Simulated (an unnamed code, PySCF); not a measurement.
# C2H10N2OSi at 4 levels of theory: results, times and hardware

C2H10N2OSi (SMILES CCO[SiH](N)N) has 16 atoms, and is taken here as neutral and with spin multiplicity 1. A run at the CCSD(T)/def2-SVP level (138 basis functions) finished in 26 s in the unnamed code, on 4 threads of an Arm Neoverse V1.

Neighbour distances include: Si–O 1.67 Å, Si–N 1.72 to 1.73 Å, C–O 1.41 Å, C–C 1.52 Å. Single points, run with the unnamed code. Hardware for each run: 4 threads of an Arm Neoverse V1.
- MP2 (def2-TZVPP, 337 functions; 10 frozen orbitals): 11 s; energy −555.63568 hartree, correlation energy −1.13968 hartree
- CCSD(T) (def2-SVP, 138 functions; 10 frozen orbitals): 26 s; energy −555.06476 hartree, correlation energy −0.99755 hartree

No cost ratio is given, since the runs differ in settings.

Another geometry was used too. Neighbour distances include: Si–O 1.62 Å, Si–N 1.72 to 1.74 Å, C–O 1.39 Å, C–C 1.52 Å. TDDFT calculation with polarisability, computed with PySCF 2.14.0 (with in-house routines). Settings: def2-SVPD (207 functions); density fitting; PBE0 (6 singlets and 2 triplets). Result: lowest singlet excitation 6.47 eV, HOMO–LUMO gap 7.80 eV.

Another geometry was used too. Neighbour distances include: Si–O 1.63 Å, Si–N 1.72 to 1.73 Å, C–O 1.40 Å, C–C 1.52 Å. Single point, run with the unnamed code. Settings: def2-SVP (138 functions); no search from other starts. r²SCAN-D4 took 1.8 s on 4 threads of an Arm Neoverse V1. Result: energy −556.07729 hartree.

The CCSD(T)/def2-SVP run was launched with `dft run input.yaml --threads 4 --pin off --max-ram 7830MiB --events-out events.jsonl --progress --plain --runs-dir runs`.

Times are wall-clock times, each measured once on a host shared with other jobs, which makes it rough. The times of the unnamed code are those of a development build of December 2026. Unless noted, its times include a search for a lower state from other starts. Results belong to these settings; their convergence is not shown here.
